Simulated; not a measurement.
# C4H2F2N2 at 2 levels of theory: results, times and hardware

C4H2F2N2 (SMILES Fc1cnnc(F)c1) has 10 atoms, and is taken here as neutral and with spin multiplicity 1. A run at the r²SCAN-D4/def2-SVP level (122 basis functions) needed 3.3 s, on 2 threads of an Intel Xeon at 2.7 GHz. Every run below took under ten seconds.

Neighbour distances include: C–F 1.33 Å, N–N 1.30 Å, C–N 1.31 Å, C–C 1.38 to 1.40 Å. Single points, run with an electronic-structure code. Each one ran with 2 threads of an Intel Xeon at 2.7 GHz.

| Method | Basis | Energy (hartree) | Wall time | Notes |
| --- | --- | --- | --- | --- |
| r²SCAN-D4 | def2-SVP (122 functions) | −462.18674 | 3.3 s | no search from other starts |
| HF | STO-3G (42 functions) | −454.27185 | 1.3 s |  |

No cost ratio is given, since the runs differ in settings.

The r²SCAN-D4/def2-SVP run was launched with `dft run input.yaml --threads 2 --pin off --max-ram 4350MiB --events-out events.jsonl --progress --plain --runs-dir runs`.

Each time is the wall time of a single run on a host shared with other jobs, which makes it rough. The program was a development build of December 2026, and later builds may differ in speed. Unless noted, its times include a search for a lower state from other starts. The results hold for the settings shown, and need not be converged.
